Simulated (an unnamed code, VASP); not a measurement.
Ag2TlBr3 at 2 levels of theory: results, times and hardware

The system is a crystal of composition Ag2TlBr3. A relaxation of cell and atoms at the r²SCAN+rVV10 level (6 atoms, 6×6×6 k mesh) took 3.9 min in the unnamed code, on 2 threads of an AMD EPYC (Zen 3).

Starting cell: 6 atoms, space group Immm, edges of 7.277 Å, angles of 147.4°, 129.1° and 61.8°, 26.61 Å³ per atom. Relaxation of cell and atoms, computed with the unnamed code. Settings: plane waves to 500 eV with PAW; a 6×6×6 k mesh; no spin polarisation. r²SCAN+rVV10 took 3.9 min on 2 threads of an AMD EPYC (Zen 3). Result: relaxed volume 27.31 Å³/atom, gap 2.27 eV.

The cell is the same as at the start above. Single point with forces, stress and fields on a grid, computed with VASP 6.6.1. Settings: plane waves to 500 eV with PAW (Ag, Br, Tl_d); a 6×6×6 k mesh; no spin polarisation; PBEsol. Result: gap 1.72 eV, pressure 0.0 GPa.

The r²SCAN+rVV10 run was launched with:
    dft run input.yaml --threads 2 --pin off --max-ram 2211MiB --backend cpu --events-out ev --progress --plain --runs-dir out

Times are wall-clock times, each measured once on a host shared with other jobs, which makes it rough. The times of the unnamed code are those of a development build of December 2026. Gaps are read on the k mesh, which can miss the band edges. The results hold for the settings shown, and need not be converged.
